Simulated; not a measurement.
# C2AlO: results and run times by method

C2AlO (SMILES [O][Al]1[C][C]1) has 4 atoms, and is taken here as neutral and with spin multiplicity 2. A run at the r²SCAN-D4/def2-SVP level (60 basis functions) needed 9.6 s, on 1 thread of an Arm Neoverse V1. Every run below took under ten seconds.

Neighbour distances: Al–O 1.57 Å, Al–C 2.07 to 2.08 Å, C–C 1.24 Å. Single points, run with an electronic-structure code. Settings: unrestricted. Hardware for each run: 1 thread of an Arm Neoverse V1.

| Method | Basis | Energy (hartree) | Wall time | Notes |
| --- | --- | --- | --- | --- |
| r²SCAN-D4 | def2-SVP (60 functions) | −393.37098 | 9.6 s | no search from other starts |
| HF | STO-3G (24 functions) | −387.41541 | 0.99 s |  |

No cost ratio is given, since the runs differ in settings.

The r²SCAN-D4/def2-SVP run was launched with `dft run input.yaml --threads 1 --pin off --max-ram 2610MiB --events-out events.jsonl --progress --plain --runs-dir runs`.

Times are wall-clock times, each measured once on a host shared with other jobs, which makes it rough. The program was a development build of December 2026, and later builds may differ in speed. Unless noted, its times include a search for a lower state from other starts. Results belong to these settings; their convergence is not shown here.
